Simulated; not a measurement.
# How long does CCSD(T) take for Mg2Si2?

Mg2Si2 has 4 atoms, and is taken here with a charge of −1 and with spin multiplicity 4, which need not be its ground state. A run at the CCSD(T)/def2-TZVPPD level (166 basis functions) took 98 s, on 4 threads of an Arm Neoverse V2, building on an earlier run. Every run below took under five minutes.

Neighbour distances: Si–Si 2.26 Å, Mg–Si 2.63 Å. Single points, computed with an electronic-structure code. Settings: unrestricted; no search from other starts; started from an earlier run. Each one ran with 4 threads of an Arm Neoverse V2.

| Method | Basis | Energy (hartree) | Correlation energy (hartree) | Wall time | Notes |
| --- | --- | --- | --- | --- | --- |
| PBE-D4 | def2-TZVPD (156 functions) | −978.61575 | – | 2.0 s |  |
| revPBE-D4 | def2-TZVPD (156 functions) | −978.95370 | – | 2.1 s |  |
| r²SCAN-D4 | def2-TZVPD (156 functions) | −979.04017 | – | 5.5 s |  |
| HF | def2-TZVPD (156 functions) | −977.06096 | – | 5.5 s |  |
| LC-ωPBE | def2-TZVPD (156 functions) | −978.76600 | – | 6.0 s |  |
| PBE0-D4 | def2-TZVPD (156 functions) | −978.69705 | – | 3.3 s |  |
| r²SCANh-D4 | def2-TZVPD (156 functions) | −979.03113 | – | 6.5 s |  |
| PBE-QIDH | def2-TZVPD (156 functions) | −978.44015 | – | 4.7 s | 12 frozen orbitals |
| MP2 | def2-TZVPD (156 functions) | −977.66016 | −0.59918 | 3.2 s | 12 frozen orbitals |
| RPA@PBE | def2-TZVPD (156 functions) | −978.00610 | −0.98745 | 3.0 s | 12 frozen orbitals |
| CCSD(T) | def2-TZVPPD (166 functions) | −977.72299 | −0.66196 | 98 s | 12 frozen orbitals |

No ratio to PBE-D4/def2-TZVPD is drawn for the higher levels, because of different settings or a start from an earlier run. The highest filled level lies above zero in at least one run, where the extra charge is then held only by the finite basis.

The CCSD(T)/def2-TZVPPD run was launched with `dft run in.yaml --threads 4 --pin off --events-out ev --progress --plain --max-ram 3916MiB`.

Times are wall-clock times, each measured once on a shared host, where other jobs can slow it. The times of the program are those of a development build of December 2026. Results belong to these settings; their convergence is not shown here.
